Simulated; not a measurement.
Timings for Mo31HS64: PBE, HSE06 and more

The system is a supercell of composition Mo31HS64 with a charge of −3 per cell. A run at the HSE06 level (96 atoms, 1×1×1 shifted k mesh) finished in 47 s, on one NVIDIA H100 GPU and 4 threads of an AMD EPYC 7R13 (Zen 3), building on an earlier run. Every run below took under a minute.

Cell: 96 atoms, edges of 12.489, 12.489 and 12.083 Å, angles of 90°, 90° and 120°, 17.00 Å³ per atom. Single points with forces, run with an electronic-structure code. Settings: no spin polarisation. Each run used one NVIDIA H100 GPU and 4 threads of an AMD EPYC 7R13 (Zen 3).

Method  Basis                         k mesh         Gap (eV)  Largest force (eV/Å)  Wall time  Notes
PBE     PAW (an earlier set), 420 eV  2×2×2 shifted  0.14      0.134                 14 s       started from an earlier run; also populations and analysis of states
r²SCAN  PAW (an earlier set), 500 eV  1×1×1 shifted  0.18      0.320                 6.0 s
HSE06   PAW (an earlier set), 420 eV  1×1×1 shifted  0.42      0.595                 47 s       started from an earlier run; also populations and analysis of states

No ratio to PBE is drawn for r²SCAN or HSE06, since the runs differ in settings.

Each time is the wall time of a single run on a host shared with other jobs, which makes it rough. Other jobs may have used the GPU too. The times of the program are those of a development build of December 2026. Gaps lie between the cell's highest filled and lowest empty level on the k mesh. The results hold for the settings shown, and need not be converged.
